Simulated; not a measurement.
# GaSi2H2ClF2: results and run times by method

GaSi2H2ClF2 (SMILES F[SiH](F)[SiH-][Ga+][Cl]) has 8 atoms, and is taken here as neutral and with spin multiplicity 1. A run at the CCSD(T)/def2-SVP level (124 basis functions) needed 11 s, on 2 threads of an Intel Xeon 6975P-C (Granite Rapids). Every run below took under a minute.

Neighbour distances include: Ga–Cl 2.14 Å, Ga–Si 2.35 Å, Si–Si 2.37 Å, Si–F 1.63 to 1.68 Å. Single points, run with an electronic-structure code. Each one ran with 2 threads of an Intel Xeon 6975P-C (Granite Rapids).

| Method | Basis | Energy (hartree) | Correlation energy (hartree) | Wall time | Notes |
| --- | --- | --- | --- | --- | --- |
| MP2 | def2-TZVPP (264 functions) | −3162.07364 | −1.13685 | 6.6 s | 26 frozen orbitals |
| CCSD(T) | def2-SVP (124 functions) | −3161.00965 | −0.94825 | 11 s | 26 frozen orbitals |

No ratio is drawn from the two times, since the runs differ in settings.

Another geometry was used too. Neighbour distances include: Ga–Cl 2.15 Å, Ga–Si 2.55 Å, Si–Si 2.33 Å, Si–F 1.61 to 1.69 Å. Single point, run with an electronic-structure code. Settings: def2-SVP (124 functions); no search from other starts. r²SCAN-D4 took 1.4 s on 2 threads of an Intel Xeon 6975P-C (Granite Rapids). Result: energy −3164.16452 hartree, HOMO–LUMO gap 2.47 eV.

The CCSD(T)/def2-SVP run was launched with `dft run input.yaml --threads 2 --pin off --max-ram 4350MiB --events-out events.jsonl --progress --plain --runs-dir runs`.

Each time is the wall time of a single run on a host shared with other jobs, which makes it rough. The program was a development build of December 2026, and later builds may differ in speed. Unless noted, its times include a search for a lower state from other starts. Results belong to these settings; their convergence is not shown here.
